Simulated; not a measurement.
# What LDA and CCSD(T) cost for C2H7GaSi

C2H7GaSi (SMILES [SiH3]C=[CH][GaH2]) has 11 atoms, and is taken here as neutral and with spin multiplicity 1. A run at the CCSD(T)/def2-TZVPP level (250 basis functions) finished in 1.9 min, on 4 threads of an Arm Neoverse V2.

Neighbour distances include: Ga–C 1.98 Å, Si–C 1.85 Å, C–C 1.34 Å, Ga–H 1.57 Å. Single points, run with an electronic-structure code. Each run used 4 threads of an Arm Neoverse V2.

| Method | Basis | Energy (hartree) | Correlation energy (hartree) | HOMO–LUMO gap (eV) | Dipole (D) | Wall time | Notes |
| --- | --- | --- | --- | --- | --- | --- | --- |
| LDA | def2-TZVPP (250 functions) | −2289.78721 | – | 4.41 | – | 1.2 s |  |
| revPBE-D4 | def2-TZVPP (250 functions) | −2294.55375 | – | 4.70 | – | 1.9 s |  |
| B97M-V | def2-TZVPP (250 functions) | −2294.31826 | – | 5.13 | – | 8.5 s |  |
| r²SCAN-D4 | def2-TZVPP (250 functions) | −2294.66684 | – | 5.17 | 1.45 | 4.4 s | also forces |
| HSE06-D4 | def2-TZVPP (250 functions) | −2294.26896 | – | 5.85 | – | 3.0 s |  |
| LC-ωPBE | def2-TZVPP (250 functions) | −2294.35738 | – | 11.38 | – | 2.5 s |  |
| PBE0-D4 | def2-TZVPP (250 functions) | −2294.28205 | – | 6.62 | – | 2.9 s |  |
| B2PLYP | def2-TZVPP (250 functions) | −2294.18881 | – | – | – | 4.7 s | 16 frozen orbitals |
| MP2 | def2-QZVPP (483 functions) | −2292.99928 | −0.96463 | – | – | 20 s | 16 frozen orbitals |
| RPA@PBE | def2-TZVPP (250 functions) | −2293.09447 | −1.18244 | – | – | 4.4 s | 16 frozen orbitals |
| CCSD(T) | def2-TZVPP (250 functions) | −2292.74262 | −0.76104 | – | – | 1.9 min | 16 frozen orbitals |

At the same numerical settings on the same kind of machine, B2PLYP/def2-TZVPP took about 3.9 times as long as LDA/def2-TZVPP, RPA@PBE/def2-TZVPP about 3.7 times and CCSD(T)/def2-TZVPP about 95 times. No ratio to LDA/def2-TZVPP is drawn for r²SCAN-D4/def2-TZVPP or MP2/def2-QZVPP, since the runs differ in settings.

Each time is the wall time of a single run on a shared host, where other jobs can slow it. The program was a development build of December 2026, and later builds may differ in speed. Unless noted, its times include a search for a lower state from other starts. Results belong to these settings; their convergence is not shown here.
